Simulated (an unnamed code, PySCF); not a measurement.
# The cost of calculations on C4H7F

C4H7F (SMILES CC1CC1F) has 12 atoms, and is taken here as neutral and with spin multiplicity 1. A run at the CCSD(T)/def2-SVP level (105 basis functions) needed 21 s in the unnamed code, on 2 threads of an AMD EPYC (Zen 3).

Neighbour distances: C–F 1.37 Å, C–C 1.50 to 1.53 Å, C–H 1.10 to 1.11 Å. Single points, computed with the unnamed code. Each run used 2 threads of an AMD EPYC (Zen 3).
- MP2 (def2-TZVPP, 253 functions; 5 frozen orbitals): 15 s; energy −255.97185 hartree, correlation energy −0.92737 hartree
- CCSD(T) (def2-SVP, 105 functions; 5 frozen orbitals): 21 s; energy −255.56466 hartree, correlation energy −0.81289 hartree

No cost ratio is given, since the runs differ in settings.

Another geometry was used too. Neighbour distances: C–F 1.37 Å, C–C 1.49 to 1.51 Å, C–H 1.08 to 1.09 Å. NMR calculation, computed with PySCF 2.14.0 (with in-house routines). Settings: pcSseg-1 (120 functions); density fitting; ωB97X. Result: mean C shielding 158.6 ppm, mean H shielding 30.42 ppm, HOMO–LUMO gap 14.09 eV.

Neighbour distances: C–F 1.37 Å, C–C 1.49 to 1.51 Å, C–H 1.08 to 1.09 Å. Single point, computed with the unnamed code. Settings: def2-SVP (105 functions); no search from other starts. r²SCAN-D4 took 1.1 s on 2 threads of an Intel Xeon Platinum 8375C (Ice Lake). Result: energy −256.11009 hartree.

The CCSD(T)/def2-SVP run was launched with `dft run input.yaml --threads 2 --pin off --max-ram 5220MiB --events-out events.jsonl --progress --plain --runs-dir runs`.

Each time is the wall time of a single run on a shared host, where other jobs can slow it. The times of the unnamed code are those of a development build of December 2026. Unless noted, its times include a search for a lower state from other starts. The results hold for the settings shown, and need not be converged.
